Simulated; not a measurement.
# C3H2S at 2 levels of theory: results, times and hardware

C3H2S (SMILES C1=C2SC12) has 6 atoms, and is taken here as neutral and with spin multiplicity 1. A run at the r²SCAN-D4/def2-SVP level (70 basis functions) needed 1.1 s, on 2 threads of an Arm Neoverse V1. Every run below took under ten seconds.

Neighbour distances: C–S 1.75 to 1.77 Å, C–C 1.37 to 1.79 Å, C–H 1.07 to 1.08 Å. Single points, run with an electronic-structure code. Hardware for each run: 2 threads of an Arm Neoverse V1.

| Method | Basis | Energy (hartree) | Wall time | Notes |
| --- | --- | --- | --- | --- |
| r²SCAN-D4 | def2-SVP (70 functions) | −513.23426 | 1.1 s | no search from other starts |
| HF | STO-3G (26 functions) | −506.32870 | 0.10 s |  |

No cost ratio is given, since the runs differ in settings.

The r²SCAN-D4/def2-SVP run was launched with `dft run input.yaml --threads 2 --pin off --max-ram 4350MiB --events-out events.jsonl --progress --plain --runs-dir runs`.

Times are wall-clock times, each measured once on a shared host, where other jobs can slow it. The times of the program are those of a development build of December 2026. Unless noted, its times include a search for a lower state from other starts. The results hold for the settings shown, and need not be converged.
